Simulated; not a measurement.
# Timings for C3H6FIn: r²SCAN, CCSD(T) and more

C3H6FIn (SMILES FCC[CH2][In]) has 11 atoms, and is taken here as neutral and with spin multiplicity 1. A run at the CCSD(T)/def2-SVP level (112 basis functions) finished in 52 s, on 2 threads of an AMD EPYC (Zen 3). Every run below took under a minute.

Neighbour distances: In–C 2.30 Å, C–F 1.40 Å, C–C 1.51 to 1.52 Å, C–H 1.10 to 1.11 Å. Single points, computed with an electronic-structure code. Settings: core potential. Hardware for each run: 2 threads of an AMD EPYC (Zen 3).

| Method | Basis | Energy (hartree) | Correlation energy (hartree) | Wall time | Notes |
| --- | --- | --- | --- | --- | --- |
| MP2 | def2-TZVPP (258 functions) | −406.86590 | −1.04287 | 31 s | 8 frozen orbitals |
| CCSD(T) | def2-SVP (112 functions) | −406.32006 | −0.75304 | 52 s | 8 frozen orbitals |

No cost ratio is given, since the runs differ in settings.

Another geometry was used too. Neighbour distances: In–C 2.36 Å, C–F 1.38 Å, C–C 1.52 to 1.54 Å, C–H 1.09 to 1.10 Å. Single point, computed with an electronic-structure code. Settings: def2-SVP (112 functions); no search from other starts; core potential. r²SCAN-D4 took 6.3 s on 2 threads of an AMD EPYC (Zen 3). Result: energy −407.66910 hartree.

The CCSD(T)/def2-SVP run was launched with `dft run input.yaml --threads 2 --pin off --max-ram 4350MiB --events-out events.jsonl --progress --plain --runs-dir runs`.

Times are wall-clock times, each measured once on a shared host, where other jobs can slow it. The times of the program are those of a development build of December 2026. Unless noted, its times include a search for a lower state from other starts. The results hold for the settings shown, and need not be converged.
